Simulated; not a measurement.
CHClInNO at 2 levels of theory: results, times and hardware

CHClInNO has 6 atoms, and is taken here with a charge of −1 and with spin multiplicity 2. A run at the B3LYP/def2-SVP level (91 basis functions) finished in 4.2 s, on 1 thread of an Intel Xeon 6975P-C (Granite Rapids). Every run below took under ten seconds.

Neighbour distances include: In–Cl 2.47 Å, In–N 2.17 Å, C–O 1.20 Å, C–N 1.19 Å. Single points, run with an electronic-structure code. Settings: def2-SVP (91 functions); unrestricted; core potential. Hardware for each run: 1 thread of an Intel Xeon 6975P-C (Granite Rapids).

Method  Energy (hartree)  Wall time
PBE     −818.49871        1.9 s
B3LYP   −818.94846        4.2 s

No ratio is drawn from the two times, because of searches for a lower state.

The B3LYP run was launched with:
    dft run input.yaml --threads 1 --pin off --max-ram 3480MiB --events-out events.jsonl --progress --plain --runs-dir runs

Times are wall-clock times, each measured once on a host shared with other jobs, which makes it rough. The times of the program are those of a development build of December 2026. Unless noted, its times include a search for a lower state from other starts. The results hold for the settings shown, and need not be converged.
